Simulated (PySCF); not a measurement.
How long does PBE0 take for C3H3NS?

C3H3NS (SMILES C#C.N=C=S) has 8 atoms, and is taken here as neutral and with spin multiplicity 1. An NMR calculation at the PBE0/pcSseg-2 level (229 basis functions) took 28 s in PySCF, on 1 thread of an Arm Neoverse V1.

Neighbour distances include: C–S 1.58 Å, C–N 1.20 Å, C–C 1.21 Å, N–H 1.01 Å. No bond of normal length joins C2H2 and CHNS, which come within 2.33 Å. TDDFT calculation with polarisability, computed with PySCF 2.14.0 (with in-house routines). Settings: def2-SVPD (131 functions); density fitting. CAM-B3LYP (6 singlets and 2 triplets) took 14 s on 1 thread of an Arm Neoverse V1. Result: lowest singlet excitation 4.65 eV, HOMO–LUMO gap 8.91 eV.

The geometry is the same as above. NMR calculation with field gradients, run with PySCF 2.14.0 (with in-house routines). Settings: pcSseg-2 (229 functions); density fitting. PBE0 took 28 s on 1 thread of an Arm Neoverse V1. Result: mean C shielding 78.4 ppm, mean H shielding 28.03 ppm, HOMO–LUMO gap 6.63 eV.

Times are wall-clock times, each measured once on a shared host, where other jobs can slow it. The results hold for the settings shown, and need not be converged.
